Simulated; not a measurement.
# What r²SCAN and CCSD(T) cost for C3H3FN2S

C3H3FN2S (SMILES Nc1cc(F)ns1) has 10 atoms, and is taken here as neutral and with spin multiplicity 1. A run at the CCSD(T)/def2-SVP level (117 basis functions) needed 15 s, on 2 threads of an Intel Xeon at 2.7 GHz. Every run below took under a minute.

Neighbour distances include: N–S 1.68 Å, C–S 1.75 Å, C–F 1.33 Å, C–N 1.30 to 1.37 Å. Single points, run with an electronic-structure code. Each one ran with 2 threads of an Intel Xeon at 2.7 GHz.

| Method | Basis | Energy (hartree) | Correlation energy (hartree) | Wall time | Notes |
| --- | --- | --- | --- | --- | --- |
| MP2 | def2-TZVPP (270 functions) | −722.62621 | −1.29034 | 9.3 s | 11 frozen orbitals |
| CCSD(T) | def2-SVP (117 functions) | −721.90058 | −1.09521 | 15 s | 11 frozen orbitals |

No cost ratio is given, since the runs differ in settings.

Another geometry was used too. Neighbour distances include: N–S 1.63 Å, C–S 1.74 Å, C–F 1.33 Å, C–N 1.30 to 1.36 Å. Single point, run with an electronic-structure code. Settings: def2-SVP (117 functions); no search from other starts. r²SCAN-D4 took 1.8 s on 2 threads of an Intel Xeon at 2.7 GHz. Result: energy −723.08553 hartree.

The CCSD(T)/def2-SVP run was launched with `dft run input.yaml --threads 2 --pin off --max-ram 4350MiB --events-out events.jsonl --progress --plain --runs-dir runs`.

Times are wall-clock times, each measured once on a host shared with other jobs, which makes it rough. The times of the program are those of a development build of December 2026. Unless noted, its times include a search for a lower state from other starts. Results belong to these settings; their convergence is not shown here.
